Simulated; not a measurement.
# CH3NNa: results and run times by method

CH3NNa (SMILES [NH-][CH2][Na]) has 6 atoms, and is taken here with a charge of −1 and with spin multiplicity 1. A geometry optimisation at the PBE0-D4/def2-TZVPD level (136 basis functions) finished in 86 s, on 2 threads of an Arm Neoverse V2. Every run below took under five minutes.

Neighbour distances at the start: Na–C 2.95 Å, C–N 1.37 Å, N–H 1.03 Å, C–H 1.10 to 1.12 Å. Geometry optimisations, computed with an electronic-structure code.
- BHLYP-D4 (def2-SVP, 58 functions): 46 s on 1 thread of an Arm Neoverse V2; energy −256.72545 hartree
- PBE0-D4 (def2-TZVPD, 136 functions): 86 s on 2 threads of an Arm Neoverse V2; energy −256.75506 hartree

No cost ratio is given, since the runs differ in hardware and settings.

The PBE0-D4/def2-TZVPD run was launched with `dft run in.yaml --threads 2 --pin off --events-out ev --progress --plain --max-ram 4352MiB`.

Each time is the wall time of a single run on a host shared with other jobs, which makes it rough. The times of the program are those of a development build of December 2026. Unless noted, its times include a search for a lower state from other starts. The results hold for the settings shown, and need not be converged.
